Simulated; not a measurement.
# Si2N2H7O at 8 levels of theory: results, times and hardware

Si2N2H7O (SMILES N[SiH]O[SiH2]N) has 12 atoms, and is taken here as neutral and with spin multiplicity 2. A run at the CCSD(T)/def2-TZVPP level (275 basis functions) finished in 11 s, on one NVIDIA H100 GPU and 2 threads of an AMD EPYC 7R13 (Zen 3). Every run below took under a minute.

Neighbour distances: Si–O 1.64 Å, Si–N 1.72 Å, Si–H 1.48 to 1.50 Å, N–H 1.01 Å. Single points, computed with an electronic-structure code. Settings: unrestricted. Each run used one NVIDIA H100 GPU and 2 threads of an AMD EPYC 7R13 (Zen 3).

| Method | Basis | Energy (hartree) | Correlation energy (hartree) | Dipole (D) | Wall time | Notes |
| --- | --- | --- | --- | --- | --- | --- |
| PBE-D4 | def2-TZVPP (275 functions) | −767.62118 | – | 2.97 | 4.2 s | also forces |
| r²SCAN-D4 | def2-TZVPP (275 functions) | −767.98995 | – | 2.96 | 6.0 s | also forces |
| B3LYP-D4 | def2-TZVPP (275 functions) | −768.19987 | – | 2.90 | 3.1 s | also forces |
| PBE0-D4 | def2-TZVPP (275 functions) | −767.68732 | – | – | 2.6 s |  |
| ωB97M-V | def2-TZVPP (275 functions) | −768.02214 | – | 2.89 | 6.0 s | also forces |
| B2PLYP | def2-TZVPP (275 functions) | −767.76061 | – | – | 2.7 s | 13 frozen orbitals |
| MP2 | def2-QZVPP (521 functions) | −766.92253 | −0.95457 | – | 4.5 s | 13 frozen orbitals |
| CCSD(T) | def2-TZVPP (275 functions) | −766.90154 | −0.96255 | – | 11 s | 13 frozen orbitals |

No ratio to PBE-D4/def2-TZVPP is drawn for the higher levels, because of different settings or searches for a lower state.

The CCSD(T)/def2-TZVPP run was launched with `dft run in.yaml --threads 2 --pin off --events-out ev --progress --plain --max-ram 22528MiB --backend cuda --devices 0, --max-vram 18GiB`.

Times are wall-clock times, each measured once on a shared host, where other jobs can slow it. Other jobs may have used the GPU too. The program was a development build of December 2026, and later builds may differ in speed. Unless noted, its times include a search for a lower state from other starts. The results hold for the settings shown, and need not be converged.
